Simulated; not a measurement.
# The cost of calculations on Cu6P

Cu6P has 7 atoms, and is taken here with a charge of −1 and with spin multiplicity 3, which need not be its ground state. A run at the PBE0-D4/def2-TZVPD level (331 basis functions) took 2.0 min, on 4 threads of an Intel Xeon Platinum 8259CL (Cascade Lake). Every run below took under five minutes.

Neighbour distances: Cu–Cu 2.36 to 2.70 Å, Cu–P 2.22 to 2.28 Å. Single points, computed with an electronic-structure code. Settings: def2-TZVPD (331 functions); unrestricted; no search from other starts. Each run used 4 threads of an Intel Xeon Platinum 8259CL (Cascade Lake).

| Method | Energy (hartree) | Wall time | Notes |
| --- | --- | --- | --- |
| PBE-D4 | −10183.17292 | 35 s | started from an earlier run |
| r²SCAN-D4 | −10184.64873 | 3.6 min | started from an earlier run |
| PBE0-D4 | −10183.11537 | 2.0 min |  |

No ratio to PBE-D4 is drawn for r²SCAN-D4 or PBE0-D4, because of different settings or a start from an earlier run. The highest filled level lies above zero in at least one run, where the extra charge is then held only by the finite basis.

The PBE0-D4 run was launched with `dft run in.yaml --threads 4 --pin off --events-out ev --progress --plain --max-ram 8704MiB`.

Times are wall-clock times, each measured once on a shared host, where other jobs can slow it. The program was a development build of December 2026, and later builds may differ in speed. The results hold for the settings shown, and need not be converged.
